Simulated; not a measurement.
# What PBE and PBE0 cost for Cu2H4O4

Cu2H4O4 has 10 atoms, and is taken here with a charge of −1 and with spin multiplicity 2. A run at the PBE0-D4/def2-TZVPD level (292 basis functions) finished in 94 s, on 4 threads of an Arm Neoverse V1. Every run below took under five minutes.

Neighbour distances: Cu–Cu 2.84 Å, Cu–O 1.80 to 1.95 Å, O–H 0.98 Å. Single points, computed with an electronic-structure code. Settings: def2-TZVPD (292 functions); unrestricted; no search from other starts. Each one ran with 4 threads of an Arm Neoverse V1.

| Method | Energy (hartree) | Wall time | Notes |
| --- | --- | --- | --- |
| PBE-D4 | −3583.85652 | 11 s | started from an earlier run |
| r²SCAN-D4 | −3584.48051 | 22 s | started from an earlier run |
| PBE0-D4 | −3583.80663 | 94 s |  |

No ratio to PBE-D4 is drawn for r²SCAN-D4 or PBE0-D4, because of different settings or a start from an earlier run. The highest filled level lies above zero in at least one run, where the extra charge is then held only by the finite basis.

The PBE0-D4 run was launched with `dft run in.yaml --threads 4 --pin off --events-out ev --progress --plain --max-ram 4787MiB`.

Each time is the wall time of a single run on a host shared with other jobs, which makes it rough. The times of the program are those of a development build of December 2026. The results hold for the settings shown, and need not be converged.
